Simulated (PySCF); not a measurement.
# Timings for C5H8O: BLYP and PBE0

C5H8O (SMILES OC1C=CCC1) has 14 atoms, and is taken here as neutral and with spin multiplicity 1. An NMR calculation at the PBE0/pcSseg-1 level (142 basis functions) took 13 s in PySCF, on 1 thread of an Arm Neoverse V1.

Neighbour distances: C–O 1.41 Å, C–C 1.32 to 1.54 Å, O–H 0.96 Å, C–H 1.08 to 1.11 Å. NMR calculations with field gradients, run with PySCF 2.14.0 (with in-house routines). Settings: density fitting. Hardware for each run: 1 thread of an Arm Neoverse V1.
- BLYP (STO-3G, 38 functions; also a triplet excitation): 4.0 s; mean C shielding 158.0 ppm, mean H shielding 30.62 ppm, HOMO–LUMO gap 4.33 eV
- PBE0 (pcSseg-1, 142 functions): 13 s; mean C shielding 99.4 ppm, mean H shielding 28.31 ppm, HOMO–LUMO gap 7.64 eV

No cost ratio is given, since the runs differ in settings.

Times are wall-clock times, each measured once on a host shared with other jobs, which makes it rough. The results hold for the settings shown, and need not be converged.
